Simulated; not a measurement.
Timings for Mg30YO32: PBEsol and HSE06

The system is a supercell of composition Mg30YO32. A run at the HSE06 level (63 atoms, 1×1×1 shifted k mesh) took 29 s, on one NVIDIA GB200 GPU and 8 threads of an Arm Neoverse V2. Every run below took under a minute.

Cell: 63 atoms, edges of 8.429 Å, angles of 90°, 9.51 Å³ per atom. Single point with forces, populations and analysis of states, run with an electronic-structure code. Settings: plane waves to 420 eV with PAW; a 1×1×1 shifted k mesh; spin-polarised; symmetry off. HSE06 took 29 s on one NVIDIA GB200 GPU and 8 threads of an Arm Neoverse V2. Result: gap 0.36 eV, largest force 0.073 eV/Å, net moment 1.00 μB.

At one k point in this cell, the results of HSE06 may be off.

Starting cell: 63 atoms, edges of 8.429 Å, angles of 90°, 9.51 Å³ per atom. Its atoms' positions may differ from those above. Relaxation of the atoms, run with an electronic-structure code. Further output: populations. Settings: plane waves to 420 eV with PAW; a 1×1×1 shifted k mesh; spin-polarised; symmetry off. PBEsol took 9.2 s on one NVIDIA GB200 GPU and 8 threads of an Arm Neoverse V2. Result: gap 0.02 eV, net moment 1.00 μB.

The HSE06 run was launched with:
    dft run in.yaml --threads 8 --pin off --max-ram 118750MiB --runs-dir r --events-out ev --progress --plain --backend cuda --devices 0, --max-vram 170GiB

Each time is the wall time of a single run on a host shared with other jobs, which makes it rough. Other jobs may have used the GPU too. The times of the program are those of a development build of December 2026. With spin, its times can include a search for a lower state. Gaps lie between the cell's highest filled and lowest empty level on the k mesh. The 1×1×1 mesh is coarse, and a denser one would cost more. The results hold for the settings shown, and need not be converged.
